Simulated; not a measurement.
# The cost of calculations on AlSiNH4ClF

AlSiNH4ClF (SMILES [F][AlH2-][NH+]=[SiH]Cl) has 9 atoms, and is taken here as neutral and with spin multiplicity 1. A run at the r²SCAN-D4/def2-SVP level (102 basis functions) needed 1.8 s, on 2 threads of an Intel Xeon Platinum 8259CL (Cascade Lake).

Neighbour distances include: Si–Cl 1.98 Å, Al–F 1.67 Å, Si–N 1.63 Å, Al–N 2.04 Å. Single points, computed with an electronic-structure code. Hardware for each run: 2 threads of an Intel Xeon Platinum 8259CL (Cascade Lake).
- r²SCAN-D4 (def2-SVP, 102 functions; no search from other starts): 1.8 s; energy −1148.64511 hartree
- HF (STO-3G, 41 functions): 0.24 s; energy −1133.33893 hartree

No ratio is drawn from the two times, since the runs differ in settings.

The r²SCAN-D4/def2-SVP run was launched with `dft run input.yaml --threads 2 --pin off --max-ram 4350MiB --events-out events.jsonl --progress --plain --runs-dir runs`.

Times are wall-clock times, each measured once on a shared host, where other jobs can slow it. The times of the program are those of a development build of December 2026. Unless noted, its times include a search for a lower state from other starts. The results hold for the settings shown, and need not be converged.
